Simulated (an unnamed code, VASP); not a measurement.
# Timings for WSeS: r²SCAN

The system is a crystal of composition WSeS. A relaxation of cell and atoms at the r²SCAN+rVV10 level (12 atoms, 12×12×1 k mesh) took 3.1 min in the unnamed code, on 4 threads of an Arm Neoverse V2.

Starting cell: 12 atoms, space group P3m1, edges of 3.206, 3.206 and 35.433 Å, angles of 90°, 90° and 120°, 26.28 Å³ per atom. Relaxation of cell and atoms, computed with the unnamed code. Settings: plane waves to 500 eV with PAW; a 12×12×1 k mesh; no spin polarisation. r²SCAN+rVV10 took 3.1 min on 4 threads of an Arm Neoverse V2. Result: relaxed volume 26.51 Å³/atom, gap 0.91 eV.

Starting cell: 3 atoms, space group P3m1, edges of 3.230, 3.230 and 20.000 Å, angles of 90°, 90° and 120°, 60.23 Å³ per atom. Relaxation of the atoms, computed with VASP 6.6.1. Settings: plane waves to 450 eV with PAW (S, Se, W_sv); a 12×12×1 k mesh; no spin polarisation; LDA, with 1 MPI rank on an AMD EPYC (Zen 3). Result: gap 1.70 eV.

The r²SCAN+rVV10 run was launched with `dft run input.yaml --threads 4 --pin off --max-ram 4608MiB --backend cpu --events-out ev --progress --plain --runs-dir out`.

Each time is the wall time of a single run on a shared host, where other jobs can slow it. The unnamed code was a development build of December 2026, and later builds may differ in speed. Gaps are read on the k mesh, which can miss the band edges. The results hold for the settings shown, and need not be converged.
